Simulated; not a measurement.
# How long does CCSD(T) take for SnNH5S?

SnNH5S (SMILES [NH3+][SnH-][SH]) has 8 atoms, and is taken here as neutral and with spin multiplicity 1. A run at the CCSD(T)/def2-TZVP level (148 basis functions) took 32 s, on 2 threads of an Arm Neoverse V1. Every run below took under a minute.

Neighbour distances include: Sn–S 2.56 Å, Sn–N 2.45 Å, Sn–H 1.81 Å, S–H 1.36 Å. Single points, computed with an electronic-structure code. Settings: core potential. Each one ran with 2 threads of an Arm Neoverse V1.

| Method | Basis | Energy (hartree) | Correlation energy (hartree) | HOMO–LUMO gap (eV) | Dipole (D) | Wall time | Notes |
| --- | --- | --- | --- | --- | --- | --- | --- |
| PBE0 | def2-TZVPD (184 functions) | −670.13199 | – | 5.11 | 4.55 | 5.1 s | also forces |
| CCSD(T) | def2-TZVP (148 functions) | −669.08563 | −0.77094 | – | – | 32 s | 10 frozen orbitals |

No ratio is drawn from the two times, since the runs differ in settings.

Another geometry was used too. Neighbour distances include: Sn–S 2.45 Å, Sn–N 2.52 Å, Sn–H 1.82 Å, S–H 1.33 Å. Single point, run with an electronic-structure code. Settings: def2-SVP (83 functions); no search from other starts; core potential. r²SCAN-D4 took 1.3 s on 2 threads of an Arm Neoverse V1. Result: energy −670.14095 hartree.

The CCSD(T)/def2-TZVP run was launched with `dft run input.yaml --threads 2 --pin off --max-ram 4350MiB --events-out events.jsonl --progress --plain --runs-dir runs`.

Each time is the wall time of a single run on a shared host, where other jobs can slow it. The times of the program are those of a development build of December 2026. Unless noted, its times include a search for a lower state from other starts. Results belong to these settings; their convergence is not shown here.
